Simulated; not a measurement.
# C6H6ClFO: results and run times by method

C6H6ClFO (SMILES O=CC=C1CCC1(F)Cl) has 15 atoms, and is taken here as neutral and with spin multiplicity 1. A run at the r²SCAN-D4/def2-SVP level (160 basis functions) took 2.7 s, on 4 threads of an Arm Neoverse V1. Every run below took under ten seconds.

Neighbour distances include: C–Cl 1.79 Å, C–F 1.36 Å, C–O 1.20 Å, C–C 1.33 to 1.54 Å. Single points, computed with an electronic-structure code. Hardware for each run: 4 threads of an Arm Neoverse V1.
- r²SCAN-D4 (def2-SVP, 160 functions; no search from other starts): 2.7 s; energy −866.76417 hartree
- HF (STO-3G, 55 functions): 0.30 s; energy −854.31714 hartree

No ratio is drawn from the two times, since the runs differ in settings.

The r²SCAN-D4/def2-SVP run was launched with `dft run input.yaml --threads 4 --pin off --max-ram 7830MiB --events-out events.jsonl --progress --plain --runs-dir runs`.

Times are wall-clock times, each measured once on a shared host, where other jobs can slow it. The program was a development build of December 2026, and later builds may differ in speed. Unless noted, its times include a search for a lower state from other starts. The results hold for the settings shown, and need not be converged.
